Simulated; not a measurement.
# The cost of calculations on C4H3FS

C4H3FS (SMILES Fc1ccsc1) has 9 atoms, and is taken here as neutral and with spin multiplicity 3, which need not be its ground state. A run at the PBE0/def2-SVPD level (154 basis functions) took 12 s, on 2 threads of an Intel Xeon at 2.7 GHz. Every run below took under a minute.

Neighbour distances: C–S 1.72 Å, C–F 1.33 Å, C–C 1.37 to 1.42 Å, C–H 1.09 Å. Single point, computed with an electronic-structure code. Settings: def2-SVPD (154 functions); unrestricted. PBE0 took 12 s on 2 threads of an Intel Xeon at 2.7 GHz. Result: energy −651.39628 hartree.

Another geometry was used too. Neighbour distances: C–S 1.72 Å, C–F 1.34 Å, C–C 1.36 to 1.41 Å, C–H 1.07 Å. Single point, run with an electronic-structure code. Settings: def2-SVP (103 functions); unrestricted; no search from other starts. r²SCAN-D4 took 4.8 s on 2 threads of an Intel Xeon at 2.7 GHz. Result: energy −651.63044 hartree.

The PBE0/def2-SVPD run was launched with `dft run input.yaml --threads 2 --pin off --max-ram 4350MiB --events-out events.jsonl --progress --plain --runs-dir runs`.

Times are wall-clock times, each measured once on a shared host, where other jobs can slow it. The times of the program are those of a development build of December 2026. Unless noted, its times include a search for a lower state from other starts. Results belong to these settings; their convergence is not shown here.
